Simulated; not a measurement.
# How long does CCSD(T) take for Na3H3?

Na3H3 has 6 atoms, and is taken here as neutral and with spin multiplicity 5, which need not be its ground state. A run at the CCSD(T)/def2-TZVPP level (138 basis functions) finished in 68 s, on 4 threads of an Arm Neoverse V2, building on an earlier run. Every run below took under five minutes.

Neighbour distances: H–H 0.76 Å. No bond of normal length joins its 5 pieces, which come within 2.70 Å. Single points, computed with an electronic-structure code. Settings: unrestricted; no search from other starts; started from an earlier run. Each run used 4 threads of an Arm Neoverse V2.

| Method | Basis | Energy (hartree) | Correlation energy (hartree) | Wall time | Notes |
| --- | --- | --- | --- | --- | --- |
| PBE-D4 | def2-TZVP (114 functions) | −488.17493 | – | 1.4 s |  |
| r²SCAN-D4 | def2-TZVP (114 functions) | −488.40915 | – | 3.4 s |  |
| B3LYP-D4 | def2-TZVP (114 functions) | −488.59565 | – | 1.7 s |  |
| HSE06-D4 | def2-TZVP (114 functions) | −488.20097 | – | 1.6 s |  |
| ωB97M-V | def2-TZVP (114 functions) | −488.41379 | – | 13 s |  |
| MP2 | def2-TZVP (114 functions) | −487.69359 | −0.52667 | 0.75 s | 3 frozen orbitals |
| RPA@PBE | def2-TZVP (114 functions) | −488.01313 | −0.86192 | 2.1 s | 3 frozen orbitals |
| CCSD(T) | def2-TZVPP (138 functions) | −487.73319 | −0.56563 | 68 s | 3 frozen orbitals |

No ratio to PBE-D4/def2-TZVP is drawn for the higher levels, because of different settings or a start from an earlier run.

The CCSD(T)/def2-TZVPP run was launched with `dft run in.yaml --threads 4 --pin off --events-out ev --progress --plain --max-ram 3916MiB`.

Each time is the wall time of a single run on a host shared with other jobs, which makes it rough. The program was a development build of December 2026, and later builds may differ in speed. Results belong to these settings; their convergence is not shown here.
